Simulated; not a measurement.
# C2H7BGaNO: results and run times by method

C2H7BGaNO has 13 atoms, and is taken here with a charge of +1 and with spin multiplicity 2. A run at the CCSD(T)/def2-TZVPP level (301 basis functions) finished in 51 s, on one NVIDIA H100 GPU and 2 threads of an AMD EPYC 7R13 (Zen 3). Every run below took under a minute.

Neighbour distances include: Ga–O 1.84 Å, Ga–N 1.83 Å, Ga–C 2.34 Å, Ga–B 2.06 Å. Single points, computed with an electronic-structure code. Settings: unrestricted. Each run used one NVIDIA H100 GPU and 2 threads of an AMD EPYC 7R13 (Zen 3).

| Method | Basis | Energy (hartree) | Correlation energy (hartree) | Wall time | Notes |
| --- | --- | --- | --- | --- | --- |
| PBE-D4 | def2-TZVPP (301 functions) | −2159.28547 | – | 7.5 s |  |
| r²SCAN-D4 | def2-TZVPP (301 functions) | −2159.72587 | – | 6.5 s |  |
| B3LYP-D4 | def2-TZVPP (301 functions) | −2159.93804 | – | 7.0 s |  |
| PBE0-D4 | def2-TZVPP (301 functions) | −2159.34277 | – | 7.0 s |  |
| ωB97M-V | def2-TZVPP (301 functions) | −2159.65918 | – | 23 s |  |
| B2PLYP | def2-TZVPP (301 functions) | −2159.30630 | – | 23 s | 14 frozen orbitals |
| MP2 | def2-QZVPP (584 functions) | −2158.26511 | −1.35009 | 34 s | 14 frozen orbitals |
| CCSD(T) | def2-TZVPP (301 functions) | −2157.99679 | −1.13259 | 51 s | 14 frozen orbitals |

No ratio to PBE-D4/def2-TZVPP is drawn for the higher levels, because of different settings or searches for a lower state.

The CCSD(T)/def2-TZVPP run was launched with `dft run in.yaml --threads 2 --pin off --events-out ev --progress --plain --max-ram 22528MiB --backend cuda --devices 0, --max-vram 18GiB`.

Each time is the wall time of a single run on a host shared with other jobs, which makes it rough. Other jobs may have used the GPU too. The times of the program are those of a development build of December 2026. Unless noted, its times include a search for a lower state from other starts. The results hold for the settings shown, and need not be converged.
